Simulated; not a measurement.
In31SbAs32 at 2 levels of theory: results, times and hardware

The system is a supercell of composition In31SbAs32. A run at the HSE06 level (64 atoms, 1×1×1 shifted k mesh) needed 51 s, on one NVIDIA GB200 GPU and 8 threads of an Arm Neoverse V2. Every run below took under a minute.

Cell: 64 atoms, edges of 12.175 Å, angles of 90°, 28.20 Å³ per atom. Single point with forces, populations and analysis of states, computed with an electronic-structure code. Settings: plane waves to 420 eV with PAW; a 1×1×1 shifted k mesh; no spin polarisation; symmetry off. HSE06 took 51 s on one NVIDIA GB200 GPU and 8 threads of an Arm Neoverse V2. Result: largest force 0.102 eV/Å.

At one k point in this cell, the results of HSE06 may be off.

Starting cell: 64 atoms, edges of 12.175 Å, angles of 90°, 28.20 Å³ per atom. Its atoms' positions may differ from those above. Relaxation of the atoms, computed with an electronic-structure code. Further output: populations. Settings: plane waves to 420 eV with PAW; a 1×1×1 shifted k mesh; no spin polarisation; symmetry off. PBEsol took 5.7 s on one NVIDIA GB200 GPU and 8 threads of an Arm Neoverse V2. Result: gap 0.64 eV.

The HSE06 run was launched with:
    dft run in.yaml --threads 8 --pin off --max-ram 118750MiB --runs-dir r --events-out ev --progress --plain --backend cuda --devices 0, --max-vram 170GiB

Times are wall-clock times, each measured once on a shared host, where other jobs can slow it. Other jobs may have used the GPU too. The program was a development build of December 2026, and later builds may differ in speed. Gaps lie between the cell's highest filled and lowest empty level on the k mesh. The results hold for the settings shown, and need not be converged.
